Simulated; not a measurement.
# Ti3Zn at 2 levels of theory: results, times and hardware

The system is a crystal of composition Ti3Zn. A relaxation of cell and atoms at the r²SCAN level (4 atoms, 4×4×4 k mesh) finished in 19 s, on 1 thread of a virtual AMD Turin (Zen 5). Every run below took under a minute.

Starting cell: 4 atoms, space group Fm-3m, edges of 4.596 Å, angles of 60°, 17.17 Å³ per atom. Relaxations of cell and atoms, run with an electronic-structure code. Settings: a 4×4×4 k mesh; no spin polarisation.
- PBE (plane waves to 420 eV with PAW): 4.8 s on 1 thread of an Arm Neoverse V2; relaxed volume 16.35 Å³/atom, no gap
- r²SCAN (plane waves to 500 eV with PAW): 19 s on 1 thread of a virtual AMD Turin (Zen 5); relaxed volume 16.10 Å³/atom, no gap

No cost ratio is given, since the runs differ in hardware and settings.

The r²SCAN run was launched with `dft run input.yaml --threads 1 --pin off --max-ram 3072MiB --backend cpu --events-out ev --progress --plain --runs-dir out`.

Times are wall-clock times, each measured once on a shared host, where other jobs can slow it. The program was a development build of December 2026, and later builds may differ in speed. The results hold for the settings shown, and need not be converged.
